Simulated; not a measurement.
# Timings for MgS: PBE0 and B2GP-PLYP

MgS has 2 atoms, and is taken here with a charge of −1 and with spin multiplicity 2. A run at the B2GP-PLYP/6-31++G** level (44 basis functions) finished in 1.1 s, on 2 threads of an AMD EPYC 7R13 (Zen 3). Every run below took under a minute.

Neighbour distances at the start: Mg–S 2.23 Å. Geometry optimisation, run with an electronic-structure code. Settings: def2-TZVPD (81 functions); unrestricted. PBE0 took 11 s on 1 thread of an Intel Xeon Platinum 8259CL (Cascade Lake). Result: energy −598.09228 hartree.

Another geometry was used too. Neighbour distances: Mg–S 2.14 Å. Single point, run with an electronic-structure code. Settings: 6-31++G** (44 functions); unrestricted. B2GP-PLYP (6 frozen orbitals) took 1.1 s on 2 threads of an AMD EPYC 7R13 (Zen 3). Result: energy −597.95007 hartree.

The B2GP-PLYP/6-31++G** run was launched with `dft run in.yaml --threads 2 --pin off --events-out ev --progress --plain --max-ram 32768MiB --backend cpu`.

Times are wall-clock times, each measured once on a shared host, where other jobs can slow it. The program was a development build of December 2026, and later builds may differ in speed. Unless noted, its times include a search for a lower state from other starts. The results hold for the settings shown, and need not be converged.
